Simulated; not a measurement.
C2H7FSi at 11 levels of theory: results, times and hardware

C2H7FSi (SMILES CC(F)[SiH3]) has 11 atoms, and is taken here as neutral and with spin multiplicity 1. A run at the CCSD(T)/def2-TZVPP level (233 basis functions) finished in 7.9 min, on 2 threads of an Arm Neoverse V1. Every run below took under ten minutes.

Neighbour distances include: Si–C 1.90 Å, C–F 1.40 Å, C–C 1.51 Å, Si–H 1.48 to 1.49 Å. Single points, computed with an electronic-structure code. Each one ran with 2 threads of an Arm Neoverse V1.

Method      Basis                       Energy (hartree)  Correlation energy (hartree)  HOMO–LUMO gap (eV)  Dipole (D)  Wall time  Notes
BLYP-D4     def2-TZVPP (233 functions)  −469.78132        –                             6.65                –           3.0 s
revPBE-D4   def2-TZVPP (233 functions)  −469.72928        –                             6.69                –           3.0 s
B97M-V      def2-TZVPP (233 functions)  −469.71874        –                             7.22                –           15 s
r²SCAN-D4   def2-TZVPP (233 functions)  −469.70964        –                             7.41                1.66        7.5 s      also forces
HSE06-D4    def2-TZVPP (233 functions)  −469.49836        –                             8.12                –           4.7 s
PBE0-D4     def2-TZVPP (233 functions)  −469.51482        –                             8.89                –           4.3 s
r²SCANh-D4  def2-TZVPP (233 functions)  −469.70012        –                             8.21                –           7.5 s
PBE-QIDH    def2-TZVPP (233 functions)  −469.40195        –                             –                   –           8.5 s      8 frozen orbitals
MP2         def2-QZVPP (451 functions)  −469.05563        −0.78375                      –                   –           36 s       8 frozen orbitals
RPA@PBE     def2-TZVPP (233 functions)  −469.43465        −1.23119                      –                   –           8.0 s      8 frozen orbitals
CCSD(T)     def2-TZVPP (233 functions)  −469.05448        −0.79987                      –                   –           7.9 min    8 frozen orbitals

On like hardware and at like settings, PBE-QIDH/def2-TZVPP took about 2.9 times as long as BLYP-D4/def2-TZVPP, RPA@PBE/def2-TZVPP about 2.7 times and CCSD(T)/def2-TZVPP about 160 times. No ratio to BLYP-D4/def2-TZVPP is drawn for r²SCAN-D4/def2-TZVPP or MP2/def2-QZVPP, since the runs differ in settings.

The CCSD(T)/def2-TZVPP run was launched with:
    dft run in.yaml --threads 2 --pin off --events-out ev --progress --plain --max-ram 4352MiB

Times are wall-clock times, each measured once on a shared host, where other jobs can slow it. The times of the program are those of a development build of December 2026. Unless noted, its times include a search for a lower state from other starts. Results belong to these settings; their convergence is not shown here.
